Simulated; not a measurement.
# How long does r²SCAN take for C4H12BOP?

C4H12BOP (SMILES BOC=CCC.P) has 19 atoms, and is taken here as neutral and with spin multiplicity 1. A run at the r²SCAN-D4/def2-SVP level (162 basis functions) took 2.2 s, on 4 threads of an Arm Neoverse V1.

Neighbour distances include: C–O 1.37 Å, B–O 1.33 Å, C–C 1.32 to 1.53 Å, P–H 1.38 to 1.39 Å. No bond of normal length joins C4H9BO and PH3, which come within 2.59 Å. Single points, run with an electronic-structure code. Each one ran with 4 threads of an Arm Neoverse V1.

| Method | Basis | Energy (hartree) | Wall time | Notes |
| --- | --- | --- | --- | --- |
| r²SCAN-D4 | def2-SVP (162 functions) | −600.56183 | 2.2 s | no search from other starts |
| HF | STO-3G (51 functions) | −591.71950 | 0.22 s |  |

No cost ratio is given, since the runs differ in settings.

The r²SCAN-D4/def2-SVP run was launched with `dft run input.yaml --threads 4 --pin off --max-ram 7830MiB --events-out events.jsonl --progress --plain --runs-dir runs`.

Each time is the wall time of a single run on a shared host, where other jobs can slow it. The times of the program are those of a development build of December 2026. Unless noted, its times include a search for a lower state from other starts. The results hold for the settings shown, and need not be converged.
